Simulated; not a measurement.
# The cost of calculations on CSTe

CSTe (SMILES [C-]1=[S+][Te]1) has 3 atoms, and is taken here as neutral and with spin multiplicity 1. A run at the CCSD(T)/def2-TZVPP level (123 basis functions) finished in 21 s, on 2 threads of an Intel Xeon at 2.5 GHz (Skylake/Cascade Lake). Every run below took under a minute.

Neighbour distances: Te–S 2.48 Å, C–Te 2.21 Å, C–S 1.65 Å. Single points, computed with an electronic-structure code. Settings: core potential. Each run used 2 threads of an Intel Xeon at 2.5 GHz (Skylake/Cascade Lake).

| Method | Basis | Energy (hartree) | Correlation energy (hartree) | HOMO–LUMO gap (eV) | Dipole (D) | Wall time | Notes |
| --- | --- | --- | --- | --- | --- | --- | --- |
| PBE0 | def2-TZVPD (142 functions) | −704.07323 | – | 3.31 | 1.48 | 5.4 s | also forces |
| CCSD(T) | def2-TZVPP (123 functions) | −703.11395 | −0.79887 | – | – | 21 s | 10 frozen orbitals |

No ratio is drawn from the two times, since the runs differ in settings.

Another geometry was used too. Neighbour distances: Te–S 2.47 Å, C–Te 2.14 Å, C–S 1.64 Å. Single point, computed with an electronic-structure code. Settings: def2-SVP (58 functions); no search from other starts; core potential. r²SCAN-D4 took 2.2 s on 2 threads of an Intel Xeon at 2.5 GHz (Skylake/Cascade Lake). Result: energy −704.10337 hartree.

The CCSD(T)/def2-TZVPP run was launched with `dft run input.yaml --threads 2 --pin off --max-ram 4350MiB --events-out events.jsonl --progress --plain --runs-dir runs`.

Each time is the wall time of a single run on a shared host, where other jobs can slow it. The program was a development build of December 2026, and later builds may differ in speed. Unless noted, its times include a search for a lower state from other starts. The results hold for the settings shown, and need not be converged.
